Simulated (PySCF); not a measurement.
# Timings for C4H4N2O3S: ωB97X-D and PBE0

C4H4N2O3S (SMILES O=S(=O)(O)c1cnccn1) has 14 atoms, and is taken here as neutral and with spin multiplicity 1. A TDDFT calculation at the PBE0/def2-SVPD level (248 basis functions) finished in 78 s in PySCF, on 1 thread of an Intel Xeon at 2.7 GHz.

Neighbour distances include: S–O 1.42 to 1.60 Å, C–S 1.80 Å, C–N 1.32 to 1.33 Å, C–C 1.38 to 1.39 Å. TDDFT calculations with polarisability, run with PySCF 2.14.0 (with in-house routines). Settings: def2-SVPD (248 functions); density fitting. Hardware for each run: 1 thread of an Intel Xeon at 2.7 GHz.
- PBE0 (6 singlets and 2 triplets; also fields on a grid): 78 s; lowest singlet excitation 3.91 eV, HOMO–LUMO gap 5.60 eV
- ωB97X-D (1 singlet and 5 triplets): 75 s; lowest singlet excitation 4.10 eV, HOMO–LUMO gap 9.27 eV

No cost ratio is given, since the runs differ in settings.

Times are wall-clock times, each measured once on a shared host, where other jobs can slow it. Results belong to these settings; their convergence is not shown here.
